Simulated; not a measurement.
# The cost of calculations on CH5LiOSi

CH5LiOSi (SMILES [LiH-][O+]=[SiH]C) has 9 atoms, and is taken here as neutral and with spin multiplicity 1. A geometry optimisation at the PBE0-D4/def2-TZVP level (143 basis functions) took 89 s, on 2 threads of an Arm Neoverse V2.

Neighbour distances include: Si–O 1.51 Å, Si–C 1.89 Å, Li–O 1.87 Å, Si–H 1.45 Å. Single points, computed with an electronic-structure code. Each run used 1 thread of an Arm Neoverse N1.
- r²SCAN-D4 (def2-SVP, 80 functions; no search from other starts): 4.8 s; energy −413.05295 hartree
- HF (STO-3G, 29 functions): 0.24 s; energy −407.08427 hartree

No ratio is drawn from the two times, since the runs differ in settings.

Neighbour distances at the start include: Si–O 1.57 Å, Si–C 1.86 Å, Li–O 1.81 Å, Si–H 1.50 Å. Geometry optimisation, run with an electronic-structure code. Settings: def2-TZVP (143 functions). PBE0-D4 took 89 s on 2 threads of an Arm Neoverse V2. Result: energy −413.14293 hartree, dipole 5.60 D.

The PBE0-D4/def2-TZVP run was launched with `dft run in.yaml --threads 2 --pin off --events-out ev --progress --plain --max-ram 4352MiB`.

Times are wall-clock times, each measured once on a shared host, where other jobs can slow it. The program was a development build of December 2026, and later builds may differ in speed. Unless noted, its times include a search for a lower state from other starts. The results hold for the settings shown, and need not be converged.
